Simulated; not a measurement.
# How long does CCSD(T) take for MgI2?

MgI2 has 3 atoms, and is taken here with a charge of +1 and with spin multiplicity 2. A run at the CCSD(T)/def2-TZVPP level (132 basis functions) took 44 s, on 4 threads of an Arm Neoverse V1, building on an earlier run. Every run below took under a minute.

Neighbour distances: Mg–I 2.53 Å. Single points, run with an electronic-structure code. Settings: unrestricted; no search from other starts; core potential; started from an earlier run. Hardware for each run: 4 threads of an Arm Neoverse V1.

| Method | Basis | Energy (hartree) | Correlation energy (hartree) | Wall time | Notes |
| --- | --- | --- | --- | --- | --- |
| PBE-D4 | def2-TZVP (132 functions) | −795.15407 | – | 6.5 s |  |
| r²SCAN-D4 | def2-TZVP (132 functions) | −795.50538 | – | 9.5 s |  |
| PBE0-D4 | def2-TZVP (132 functions) | −795.21477 | – | 11 s |  |
| CCSD(T) | def2-TZVPP (132 functions) | −793.87478 | −1.11479 | 44 s | 9 frozen orbitals |

No ratio to PBE-D4/def2-TZVP is drawn for r²SCAN-D4/def2-TZVP, PBE0-D4/def2-TZVP or CCSD(T)/def2-TZVPP, because of different settings or a start from an earlier run.

The CCSD(T)/def2-TZVPP run was launched with `dft run in.yaml --threads 4 --pin off --events-out ev --progress --plain --max-ram 3916MiB`.

Each time is the wall time of a single run on a host shared with other jobs, which makes it rough. The times of the program are those of a development build of December 2026. Results belong to these settings; their convergence is not shown here.
